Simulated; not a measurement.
# How long does r²SCAN take for Rb2LiRuCl6?

The system is a crystal of composition Rb2LiRuCl6. A run at the r²SCAN level (10 atoms, 3×3×4 k mesh) needed 55 s, on 2 threads of an Arm Neoverse V1. Every run below took under ten minutes.

Cell: 10 atoms, space group P-3m1, edges of 7.113, 7.113 and 6.053 Å, angles of 90°, 90° and 120°, 26.53 Å³ per atom. Single points with forces, stress and populations, run with an electronic-structure code. Settings: spin-polarised.

| Method | Basis | k mesh | Gap (eV) | Pressure (GPa) | Largest force (eV/Å) | Net moment (μB) | Wall time | Hardware | Notes |
| --- | --- | --- | --- | --- | --- | --- | --- | --- | --- |
| PBE | PAW, 420 eV | 6×6×4 | none | −0.2 | 0.098 | 1.00 | 2.0 min | 2 threads, Arm Neoverse N1 | also Bader charges and fields on a grid |
| r²SCAN | PAW, 500 eV | 3×3×4 | none | −1.1 | 0.116 | 1.00 | 55 s | 2 threads, Arm Neoverse V1 |  |

No ratio is drawn from the two times, since the runs differ in hardware and settings.

The starting cell is the same as above. Relaxation of cell and atoms, run with an electronic-structure code. Further output: populations. Settings: plane waves to 500 eV with PAW; a 6×6×6 k mesh; spin-polarised. r²SCAN took 8.1 min on 2 threads of an Arm Neoverse V1. Result: relaxed volume 25.58 Å³/atom, gap 0.25 eV, net moment 1.00 μB.

The r²SCAN (single point) run was launched with `dft run input.yaml --threads 2 --pin off --max-ram 5120MiB --backend cpu --events-out ev --progress --plain --runs-dir out`.

Each time is the wall time of a single run on a host shared with other jobs, which makes it rough. The times of the program are those of a development build of December 2026. With spin, its times can include a search for a lower state. Gaps are read on the k mesh, which can miss the band edges. Some runs may not have reached the lowest state. The results hold for the settings shown, and need not be converged.
